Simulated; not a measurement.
# C5H8BN: results and run times by method

C5H8BN (SMILES Bc1c[nH]cc1C) has 15 atoms, and is taken here as neutral and with spin multiplicity 1. A run at the r²SCAN-D4/def2-SVP level (138 basis functions) took 2.2 s, on 2 threads of an Intel Xeon Platinum 8488C (Sapphire Rapids).

Neighbour distances include: C–N 1.35 to 1.37 Å, C–C 1.36 to 1.49 Å, B–C 1.52 Å, N–H 1.01 Å. Single points, run with an electronic-structure code. Each run used 2 threads of an Intel Xeon Platinum 8488C (Sapphire Rapids).
- r²SCAN-D4 (def2-SVP, 138 functions; no search from other starts): 2.2 s; energy −274.56556 hartree, HOMO–LUMO gap 3.80 eV
- HF (STO-3G, 43 functions): 0.30 s; energy −269.76995 hartree

No ratio is drawn from the two times, since the runs differ in settings.

The r²SCAN-D4/def2-SVP run was launched with `dft run input.yaml --threads 2 --pin off --max-ram 5220MiB --events-out events.jsonl --progress --plain --runs-dir runs`.

Each time is the wall time of a single run on a shared host, where other jobs can slow it. The times of the program are those of a development build of December 2026. Unless noted, its times include a search for a lower state from other starts. The results hold for the settings shown, and need not be converged.
